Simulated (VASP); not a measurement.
# Cu at 3 levels of theory: results, times and hardware

The system is a crystal of composition Cu. A run at the r²SCAN level (8 atoms, 4×4×4 k mesh) took 1.9 min in VASP, with 1 MPI rank on an Intel Xeon Platinum 8488C (Sapphire Rapids). Every run below took under five minutes.

Cell: 8 atoms, space group Pm-3n, edges of 4.527 Å, angles of 90°, 11.60 Å³ per atom. Single points, run with VASP 6.6.1. Settings: plane waves to 520 eV with PAW (Cu); no spin polarisation.

| Method | k mesh | Gap (eV) | Pressure (GPa) | Wall time | Hardware |
| --- | --- | --- | --- | --- | --- |
| PBE | 4×4×4 | none | 9.1 | 68 s | 1 MPI rank, AMD EPYC 9R45 (Zen 5) |
| PBEsol | 8×8×8 | none | 0.7 | 95 s | 1 MPI rank, Intel Xeon 6975P-C (Granite Rapids) |
| r²SCAN | 4×4×4 | none | 2.9 | 1.9 min | 1 MPI rank, Intel Xeon Platinum 8488C (Sapphire Rapids) |

No ratio to PBE is drawn for r²SCAN, since the runs differ in hardware and settings. The time of r²SCAN includes a first step with PBE, which took 30 s.

Each step of the r²SCAN run was launched with `mpirun -np 1 vasp_std > vasp.out`.

Each time is the wall time of a single run on a host shared with other jobs, which makes it rough. The results hold for the settings shown, and need not be converged.
